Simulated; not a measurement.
# Timings for C6H8: r²SCAN and PBE0

C6H8 (SMILES C=CC#CCC) has 14 atoms, and is taken here as neutral and with spin multiplicity 3, which need not be its ground state. A run at the PBE0/def2-SVPD level (184 basis functions) took 14 s, on 2 threads of an Intel Xeon at 2.5 GHz (Skylake/Cascade Lake). Every run below took under a minute.

Neighbour distances: C–C 1.22 to 1.53 Å, C–H 1.09 to 1.11 Å. Single point, run with an electronic-structure code. Settings: def2-SVPD (184 functions); unrestricted. PBE0 took 14 s on 2 threads of an Intel Xeon at 2.5 GHz (Skylake/Cascade Lake). Result: energy −232.80036 hartree.

Another geometry was used too. Neighbour distances: C–C 1.20 to 1.53 Å, C–H 1.08 to 1.09 Å. Single point, computed with an electronic-structure code. Settings: def2-SVP (124 functions); unrestricted; no search from other starts. r²SCAN-D4 took 8.7 s on 2 threads of an Intel Xeon at 2.5 GHz (Skylake/Cascade Lake). Result: energy −232.92650 hartree.

The PBE0/def2-SVPD run was launched with `dft run input.yaml --threads 2 --pin off --max-ram 5220MiB --events-out events.jsonl --progress --plain --runs-dir runs`.

Each time is the wall time of a single run on a shared host, where other jobs can slow it. The program was a development build of December 2026, and later builds may differ in speed. Unless noted, its times include a search for a lower state from other starts. The results hold for the settings shown, and need not be converged.
